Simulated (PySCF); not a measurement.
C2N2Tm: results and run times by method

C2N2Tm has 5 atoms, and is taken here as neutral and with spin multiplicity 1. A run at the TPSSh level (87 basis functions) finished in 5.5 s in PySCF, on 2 threads of an Intel Xeon Platinum 8375C (Ice Lake), building on an earlier run. Every run below took under ten seconds.

Neighbour distances: Tm–C 2.48 Å, C–N 1.17 Å. Single points with forces, computed with PySCF 2.14.0. Settings: Tm lcecp-0-SVP with ECP59, C def2-SVP, N def2-SVP (87 functions); density fitting; 13 f electrons in the core, outside the multiplicity; started from an earlier run. Each run used 2 threads of an Intel Xeon Platinum 8375C (Ice Lake).

Method  Energy (hartree)  HOMO–LUMO gap (eV)  Dipole (D)  Wall time
TPSSh   −218.04344        4.51                3.93        5.5 s
ωB97X   −218.00858        10.08               4.04        5.0 s

No cost ratio is given, because of a start from an earlier run.

The TPSSh run was launched with:
    OMP_NUM_THREADS=2 python run.py

Each time is the wall time of a single run on a shared host, where other jobs can slow it. The results hold for the settings shown, and need not be converged.
